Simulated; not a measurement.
# C2H10AlClOSi: results and run times by method

C2H10AlClOSi (SMILES C[CH2][AlH-]([Cl])[OH+][SiH3]) has 16 atoms, and is taken here as neutral and with spin multiplicity 1. A run at the r²SCAN-D4/def2-SVP level (146 basis functions) needed 2.0 s, on 2 threads of an Intel Xeon 6975P-C (Granite Rapids).

Neighbour distances include: Al–Cl 2.04 Å, Si–O 1.67 Å, Al–O 1.96 Å, Al–C 2.03 Å. Single points, run with an electronic-structure code. Each one ran with 2 threads of an Intel Xeon 6975P-C (Granite Rapids).

| Method | Basis | Energy (hartree) | HOMO–LUMO gap (eV) | Wall time | Notes |
| --- | --- | --- | --- | --- | --- |
| r²SCAN-D4 | def2-SVP (146 functions) | −1149.08247 | 4.68 | 2.0 s | no search from other starts |
| HF | STO-3G (52 functions) | −1133.83730 | – | 0.24 s |  |

No cost ratio is given, since the runs differ in settings.

The r²SCAN-D4/def2-SVP run was launched with `dft run input.yaml --threads 2 --pin off --max-ram 6090MiB --events-out events.jsonl --progress --plain --runs-dir runs`.

Times are wall-clock times, each measured once on a shared host, where other jobs can slow it. The times of the program are those of a development build of December 2026. Unless noted, its times include a search for a lower state from other starts. The results hold for the settings shown, and need not be converged.
